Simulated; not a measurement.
How long does r²SCAN take for C2AlSi?

C2AlSi (SMILES [Al]1[C]2=[Si]=[C]12) has 4 atoms, and is taken here as neutral and with spin multiplicity 2. A run at the r²SCAN-D4/def2-SVP level (64 basis functions) finished in 5.7 s, on 1 thread of an Intel Xeon at 2.5 GHz (Skylake/Cascade Lake). Every run below took under ten seconds.

Neighbour distances: Si–C 1.87 to 2.04 Å, Al–C 2.01 to 2.13 Å, C–C 1.36 Å. Single points, computed with an electronic-structure code. Settings: unrestricted. Hardware for each run: 1 thread of an Intel Xeon at 2.5 GHz (Skylake/Cascade Lake).

Method     Basis                    Energy (hartree)  Wall time  Notes
r²SCAN-D4  def2-SVP (64 functions)  −607.62481        5.7 s      no search from other starts
HF         STO-3G (28 functions)    −599.17441        2.3 s

No ratio is drawn from the two times, since the runs differ in settings.

The r²SCAN-D4/def2-SVP run was launched with:
    dft run input.yaml --threads 1 --pin off --max-ram 2610MiB --events-out events.jsonl --progress --plain --runs-dir runs

Times are wall-clock times, each measured once on a host shared with other jobs, which makes it rough. The program was a development build of December 2026, and later builds may differ in speed. Unless noted, its times include a search for a lower state from other starts. Results belong to these settings; their convergence is not shown here.
